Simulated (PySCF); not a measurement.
The cost of calculations on C3H4BCl3

C3H4BCl3 (SMILES ClC=CCB(Cl)Cl) has 11 atoms, and is taken here as neutral and with spin multiplicity 1. An NMR calculation at the PBE0/pcSseg-1 level (160 basis functions) needed 33 s in PySCF, on 1 thread of an Intel Xeon Platinum 8175M (Skylake).

Neighbour distances include: C–Cl 1.73 Å, B–Cl 1.75 Å, C–C 1.33 to 1.49 Å, B–C 1.57 Å. NMR calculations, run with PySCF 2.14.0 (with in-house routines). Settings: pcSseg-1 (160 functions); density fitting. Each run used 1 thread of an Intel Xeon Platinum 8175M (Skylake).

Method     Mean C shielding (ppm)  Mean H shielding (ppm)  HOMO–LUMO gap (eV)  Wall time
B97-D      83.6                    27.11                   4.02                55 s
BP86       80.9                    26.91                   3.90                48 s
CAM-B3LYP  81.4                    27.09                   8.46                50 s
PBE0       85.1                    26.94                   5.98                33 s
WP04       72.6                    27.40                   5.12                35 s

On like hardware and at like settings, PBE0 took about 0.60 times as long as B97-D. A ratio under one can come from fewer iterations or a quieter host.

Each time is the wall time of a single run on a shared host, where other jobs can slow it. The results hold for the settings shown, and need not be converged.
